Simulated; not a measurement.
C6H12N2Pt: results and run times by method

C6H12N2Pt has 21 atoms, and is taken here as neutral and with spin multiplicity 1. A run at the RPA@PBE/def2-TZVP level (360 basis functions) needed 22 s, on 4 threads of an Arm Neoverse V2, building on an earlier run.

Neighbour distances: Pt–C 1.96 to 2.10 Å, C–N 1.18 to 1.41 Å, C–H 1.10 Å. Single points, run with an electronic-structure code. Settings: def2-TZVP (360 functions); no search from other starts; core potential; started from an earlier run. Each run used 4 threads of an Arm Neoverse V2.

Method        Energy (hartree)  Correlation energy (hartree)  HOMO–LUMO gap (eV)  Dipole (D)  Wall time  Notes
BLYP-D4       −464.71408        –                             3.66                –           5.5 s
PBE-D4        −464.45433        –                             3.69                6.73        6.5 s      also forces
r²SCAN-D4     −464.69035        –                             4.06                –           11 s
CAM-B3LYP-D4  −464.60152        –                             7.91                –           11 s
PBE0-D4       −464.41545        –                             5.65                –           10 s
B2PLYP        −464.33853        –                             –                   –           18 s       8 frozen orbitals
MP2           −463.49909        −1.90675                      –                   –           12 s       8 frozen orbitals
RPA@PBE       −464.35524        −2.87900                      –                   –           22 s       8 frozen orbitals

No ratio to PBE-D4 is drawn for the higher levels, since the runs differ in settings.

Neighbour distances at the start: Pt–C 1.89 to 2.13 Å, C–N 1.17 to 1.39 Å, C–H 1.09 to 1.10 Å. Geometry optimisations, computed with an electronic-structure code. Settings: def2-SVP (204 functions); no search from other starts; core potential. Hardware for each run: 4 threads of an Arm Neoverse V2.

Method     Energy (hartree)  HOMO–LUMO gap (eV)  Dipole (D)  Wall time
r²SCAN-D4  −464.27446        3.11                0.14        21 s
PBE0-D4    −464.01343        4.66                0.15        28 s

No ratio is drawn from the two times, because of possibly different numbers of steps.

The RPA@PBE/def2-TZVP run was launched with:
    dft run in.yaml --threads 4 --pin off --events-out ev --progress --plain --max-ram 4787MiB

Each time is the wall time of a single run on a host shared with other jobs, which makes it rough. The program was a development build of December 2026, and later builds may differ in speed. The results hold for the settings shown, and need not be converged.
